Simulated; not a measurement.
# Timings for C2H8OSn: r²SCAN, CCSD(T) and more

C2H8OSn has 12 atoms, and is taken here as neutral and with spin multiplicity 1. A run at the CCSD(T)/def2-SVP level (108 basis functions) finished in 17 s, on 2 threads of an Arm Neoverse V1. Every run below took under a minute.

Neighbour distances: Sn–O 2.51 Å, Sn–C 2.25 Å, O–H 0.97 Å, C–H 1.10 Å. Single points, run with an electronic-structure code. Settings: core potential. Hardware for each run: 2 threads of an Arm Neoverse V1.

| Method | Basis | Energy (hartree) | Correlation energy (hartree) | HOMO–LUMO gap (eV) | Dipole (D) | Wall time | Notes |
| --- | --- | --- | --- | --- | --- | --- | --- |
| PBE0 | def2-TZVPD (242 functions) | −370.43015 | – | 4.45 | 2.35 | 11 s | also forces |
| MP2 | def2-TZVPP (255 functions) | −369.60434 | −0.94721 | – | – | 9.3 s | 7 frozen orbitals |
| CCSD(T) | def2-SVP (108 functions) | −369.13755 | −0.67218 | – | – | 17 s | 7 frozen orbitals |

No ratio to PBE0/def2-TZVPD is drawn for MP2/def2-TZVPP or CCSD(T)/def2-SVP, since the runs differ in settings.

Another geometry was used too. Neighbour distances: Sn–O 2.54 Å, Sn–C 2.28 Å, O–H 0.96 Å, C–H 1.09 Å. Single point, run with an electronic-structure code. Settings: def2-SVP (108 functions); no search from other starts; core potential. r²SCAN-D4 took 2.2 s on 2 threads of an Arm Neoverse V1. Result: energy −370.40139 hartree.

The CCSD(T)/def2-SVP run was launched with `dft run input.yaml --threads 2 --pin off --max-ram 4350MiB --events-out events.jsonl --progress --plain --runs-dir runs`.

Times are wall-clock times, each measured once on a shared host, where other jobs can slow it. The program was a development build of December 2026, and later builds may differ in speed. Unless noted, its times include a search for a lower state from other starts. Results belong to these settings; their convergence is not shown here.
